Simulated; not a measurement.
# How long does HSE06 take for Zn15O15?

The system is a supercell of composition Zn15O15. A run at the HSE06 level (30 atoms, 1×1×1 shifted k mesh) finished in 7.0 s, on one NVIDIA H100 GPU and 4 threads of an AMD EPYC 7R13 (Zen 3). Every run below took under a minute.

Cell: 30 atoms, edges of 6.460, 6.460 and 10.429 Å, angles of 90°, 90° and 120°, 12.56 Å³ per atom. Single points with forces, populations and analysis of states, run with an electronic-structure code. Settings: a 1×1×1 shifted k mesh; no spin polarisation; symmetry off.

| Method | Basis | Gap (eV) | Largest force (eV/Å) | Wall time | Hardware |
| --- | --- | --- | --- | --- | --- |
| r²SCAN | PAW, 500 eV | 3.36 | 0.092 | 15 s | 4 threads, AMD EPYC 7R13 (Zen 3) |
| HSE06 | PAW, 420 eV | 4.67 | 0.204 | 7.0 s | 1 × NVIDIA H100 + 4 threads, AMD EPYC 7R13 (Zen 3) |

No ratio is drawn from the two times, since the runs differ in hardware and settings. At one k point in this cell, the results of HSE06 may be off.

The HSE06 run was launched with `dft run in.yaml --threads 4 --pin off --max-ram 42750MiB --runs-dir r --events-out ev --progress --plain --backend cuda --devices 0, --max-vram 37GiB`.

Times are wall-clock times, each measured once on a host shared with other jobs, which makes it rough. Other jobs may have used the GPU too. The program was a development build of December 2026, and later builds may differ in speed. Gaps lie between the cell's highest filled and lowest empty level on the k mesh. The 1×1×1 mesh is coarse, and a denser one would cost more. Results belong to these settings; their convergence is not shown here.
